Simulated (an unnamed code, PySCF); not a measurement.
# The cost of calculations on C4H8S2

C4H8S2 (SMILES CC1CSCS1) has 14 atoms, and is taken here as neutral and with spin multiplicity 1. A run at the CCSD(T)/def2-SVP level (132 basis functions) finished in 16 s in the unnamed code, on 4 threads of an Arm Neoverse V1.

Neighbour distances: C–S 1.82 to 1.83 Å, C–C 1.52 Å, C–H 1.09 Å. NMR calculations with field gradients, computed with PySCF 2.14.0 (with in-house routines). Settings: density fitting. Each run used 1 thread of an Arm Neoverse V1.

| Method | Basis | Mean C shielding (ppm) | Mean H shielding (ppm) | HOMO–LUMO gap (eV) | Notes |
| --- | --- | --- | --- | --- | --- |
| BP86 | aug-cc-pVDZ (218 functions) | 150.0 | 28.59 | 4.22 | continuum solvent, methanol; also a triplet excitation |
| PBE0 | pcSseg-1 (156 functions) | 145.2 | 29.03 | 6.49 |  |

Another geometry was used too. Neighbour distances: C–S 1.83 to 1.85 Å, C–C 1.53 Å, C–H 1.10 Å. Single points, run with the unnamed code. Each one ran with 4 threads of an Arm Neoverse V1.

| Method | Basis | Energy (hartree) | Correlation energy (hartree) | Wall time | Notes |
| --- | --- | --- | --- | --- | --- |
| MP2 | def2-TZVPP (320 functions) | −952.30560 | −1.04095 | 7.5 s | 14 frozen orbitals |
| CCSD(T) | def2-SVP (132 functions) | −951.74277 | −0.92869 | 16 s | 14 frozen orbitals |

No ratio is drawn from the two times, since the runs differ in settings.

Another geometry was used too. Neighbour distances: C–S 1.81 to 1.85 Å, C–C 1.52 Å, C–H 1.09 Å. Single point, computed with the unnamed code. Settings: def2-SVP (132 functions); no search from other starts. r²SCAN-D4 took 1.7 s on 4 threads of an Arm Neoverse V1. Result: energy −953.10935 hartree.

The CCSD(T)/def2-SVP run was launched with `dft run input.yaml --threads 4 --pin off --max-ram 7830MiB --events-out events.jsonl --progress --plain --runs-dir runs`.

Each time is the wall time of a single run on a host shared with other jobs, which makes it rough. The times of the unnamed code are those of a development build of December 2026. Unless noted, its times include a search for a lower state from other starts. Results belong to these settings; their convergence is not shown here.
